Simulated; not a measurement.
# Timings for CH2F3In: PBE, PBE0 and more

CH2F3In has 7 atoms, and is taken here as neutral and with spin multiplicity 3, which need not be its ground state. A run at the PBE0-D4/def2-TZVP level (186 basis functions) finished in 7.0 s, on 4 threads of an Arm Neoverse V2. Every run below took under ten seconds.

Neighbour distances: In–C 2.23 Å, C–F 1.34 to 1.35 Å, In–H 1.72 Å. Single points, run with an electronic-structure code. Settings: def2-TZVP (186 functions); unrestricted; no search from other starts; core potential. Each run used 4 threads of an Arm Neoverse V2.

| Method | Energy (hartree) | Wall time | Notes |
| --- | --- | --- | --- |
| PBE-D4 | −528.62061 | 2.4 s | started from an earlier run |
| r²SCAN-D4 | −528.87097 | 5.5 s | started from an earlier run |
| PBE0-D4 | −528.60483 | 7.0 s |  |

No ratio to PBE-D4 is drawn for r²SCAN-D4 or PBE0-D4, because of different settings or a start from an earlier run.

The PBE0-D4 run was launched with `dft run in.yaml --threads 4 --pin off --events-out ev --progress --plain --max-ram 3916MiB`.

Times are wall-clock times, each measured once on a host shared with other jobs, which makes it rough. The program was a development build of December 2026, and later builds may differ in speed. Results belong to these settings; their convergence is not shown here.
